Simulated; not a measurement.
How long does CCSD(T) take for C3H6Be?

C3H6Be (SMILES [BeH][CH]=CC) has 10 atoms, and is taken here as neutral and with spin multiplicity 1. A run at the CCSD(T)/def2-TZVP level (148 basis functions) needed 50 s, on 1 thread of an Intel Xeon at 2.5 GHz (Skylake/Cascade Lake). Every run below took under a minute.

Neighbour distances: C–C 1.35 to 1.50 Å, Be–C 1.66 Å, C–H 1.09 to 1.10 Å, Be–H 1.33 Å. Single points, computed with an electronic-structure code. Hardware for each run: 1 thread of an Intel Xeon at 2.5 GHz (Skylake/Cascade Lake).

Method   Basis                       Energy (hartree)  Correlation energy (hartree)  HOMO–LUMO gap (eV)  Dipole (D)  Wall time  Notes
PBE0     def2-TZVPD (187 functions)  −132.49984        –                             6.55                1.34        13 s       also forces
CCSD(T)  def2-TZVP (148 functions)   −132.36911        −0.62418                      –                   –           50 s       3 frozen orbitals

No ratio is drawn from the two times, since the runs differ in settings.

Another geometry was used too. Neighbour distances: C–C 1.34 to 1.50 Å, Be–C 1.70 Å, C–H 1.09 Å, Be–H 1.28 Å. Single point, computed with an electronic-structure code. Settings: def2-SVP (81 functions); no search from other starts. r²SCAN-D4 took 3.0 s on 1 thread of an Intel Xeon at 2.5 GHz (Skylake/Cascade Lake). Result: energy −132.44075 hartree.

The CCSD(T)/def2-TZVP run was launched with:
    dft run input.yaml --threads 1 --pin off --max-ram 2610MiB --events-out events.jsonl --progress --plain --runs-dir runs

Each time is the wall time of a single run on a shared host, where other jobs can slow it. The times of the program are those of a development build of December 2026. Unless noted, its times include a search for a lower state from other starts. Results belong to these settings; their convergence is not shown here.
